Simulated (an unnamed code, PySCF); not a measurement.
# The cost of calculations on C4H8F2S

C4H8F2S (SMILES CC(S)CC(F)F) has 15 atoms, and is taken here as neutral and with spin multiplicity 1. A run at the CCSD(T)/def2-SVP level (142 basis functions) finished in 27 s in the unnamed code, on 4 threads of an Arm Neoverse V2.

Neighbour distances include: C–S 1.86 Å, C–F 1.36 to 1.37 Å, C–C 1.52 to 1.54 Å, S–H 1.35 Å. Single points, run with the unnamed code. Each one ran with 4 threads of an Arm Neoverse V2.

| Method | Basis | Energy (hartree) | Correlation energy (hartree) | Wall time | Notes |
| --- | --- | --- | --- | --- | --- |
| MP2 | def2-TZVPP (340 functions) | −754.06371 | −1.36379 | 8.1 s | 11 frozen orbitals |
| CCSD(T) | def2-SVP (142 functions) | −753.30322 | −1.16161 | 27 s | 11 frozen orbitals |

No cost ratio is given, since the runs differ in settings.

Another geometry was used too. Neighbour distances include: C–S 1.85 Å, C–F 1.35 to 1.36 Å, C–C 1.52 Å, S–H 1.33 Å. TDDFT calculation with polarisability, run with PySCF 2.14.0 (with in-house routines). Settings: def2-SVPD (217 functions); density fitting; PBE0 (6 singlets and 2 triplets). Result: lowest singlet excitation 5.52 eV, HOMO–LUMO gap 7.19 eV.

Another geometry was used too. Neighbour distances include: C–S 1.85 Å, C–F 1.35 to 1.36 Å, C–C 1.52 to 1.53 Å, S–H 1.33 Å. Single point, run with the unnamed code. Settings: def2-SVP (142 functions); no search from other starts. r²SCAN-D4 took 1.7 s on 4 threads of an Arm Neoverse V2. Result: energy −754.52191 hartree.

The CCSD(T)/def2-SVP run was launched with `dft run input.yaml --threads 4 --pin off --max-ram 7830MiB --events-out events.jsonl --progress --plain --runs-dir runs`.

Each time is the wall time of a single run on a host shared with other jobs, which makes it rough. The times of the unnamed code are those of a development build of December 2026. Unless noted, its times include a search for a lower state from other starts. The results hold for the settings shown, and need not be converged.
